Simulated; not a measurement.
# Timings for C5H5NOS: r²SCAN, CCSD(T) and more

C5H5NOS (SMILES O=Cc1[nH]ccc1S) has 13 atoms, and is taken here as neutral and with spin multiplicity 1. A run at the CCSD(T)/def2-SVP level (141 basis functions) took 61 s, on 2 threads of an Arm Neoverse V1.

Neighbour distances include: C–S 1.75 Å, C–O 1.22 Å, C–N 1.36 to 1.39 Å, C–C 1.39 to 1.44 Å. Single points, run with an electronic-structure code. Each one ran with 2 threads of an Arm Neoverse V1.
- MP2 (def2-TZVPP, 329 functions; 12 frozen orbitals): 24 s; energy −720.60193 hartree, correlation energy −1.40064 hartree
- CCSD(T) (def2-SVP, 141 functions; 12 frozen orbitals): 61 s; energy −719.91928 hartree, correlation energy −1.21919 hartree

No cost ratio is given, since the runs differ in settings.

Another geometry was used too. Neighbour distances include: C–S 1.74 Å, C–O 1.22 Å, C–N 1.35 to 1.38 Å, C–C 1.37 to 1.42 Å. Single point, run with an electronic-structure code. Settings: def2-SVP (141 functions); no search from other starts. r²SCAN-D4 took 3.9 s on 2 threads of an Arm Neoverse V1. Result: energy −721.13732 hartree, HOMO–LUMO gap 3.13 eV.

The CCSD(T)/def2-SVP run was launched with `dft run input.yaml --threads 2 --pin off --max-ram 5220MiB --events-out events.jsonl --progress --plain --runs-dir runs`.

Each time is the wall time of a single run on a shared host, where other jobs can slow it. The times of the program are those of a development build of December 2026. Unless noted, its times include a search for a lower state from other starts. The results hold for the settings shown, and need not be converged.
